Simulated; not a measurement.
AlH3O2BrCl at 2 levels of theory: results, times and hardware

AlH3O2BrCl has 8 atoms, and is taken here as neutral and with spin multiplicity 1. A geometry optimisation at the r²SCAN-D4/def2-SVP level (111 basis functions) needed 43 s, on 4 threads of an Intel Xeon Platinum 8488C (Sapphire Rapids). Every run below took under a minute.

Neighbour distances at the start: Al–Cl 2.08 Å, Al–O 1.68 to 1.75 Å, Br–H 1.50 Å, O–H 0.96 Å. No bond of normal length joins AlH2O2Cl and HBr, which come within 2.20 Å. Geometry optimisation, computed with an electronic-structure code. Settings: def2-SVP (111 functions). r²SCAN-D4 took 43 s on 4 threads of an Intel Xeon Platinum 8488C (Sapphire Rapids). Result: energy −3428.49508 hartree, dipole 4.36 D.

Neighbour distances at the start: Al–Cl 2.20 Å, Al–O 1.68 Å, Br–H 1.51 Å, O–H 0.97 Å. No bond of normal length joins AlH2O2Cl and HBr, which come within 2.56 Å. Geometry optimisation, computed with an electronic-structure code. Settings: def2-SVP (111 functions). LDA took 25 s on 4 threads of an Intel Xeon Platinum 8581C (Emerald Rapids). Result: energy −3421.38577 hartree, dipole 1.19 D.

The r²SCAN-D4 run was launched with:
    dft run input.yaml --threads 4 --pin off --max-ram 5120MiB --backend cpu --events-out ev --progress --plain --runs-dir out

Times are wall-clock times, each measured once on a host shared with other jobs, which makes it rough. The program was a development build of December 2026, and later builds may differ in speed. Unless noted, its times include a search for a lower state from other starts. Results belong to these settings; their convergence is not shown here.
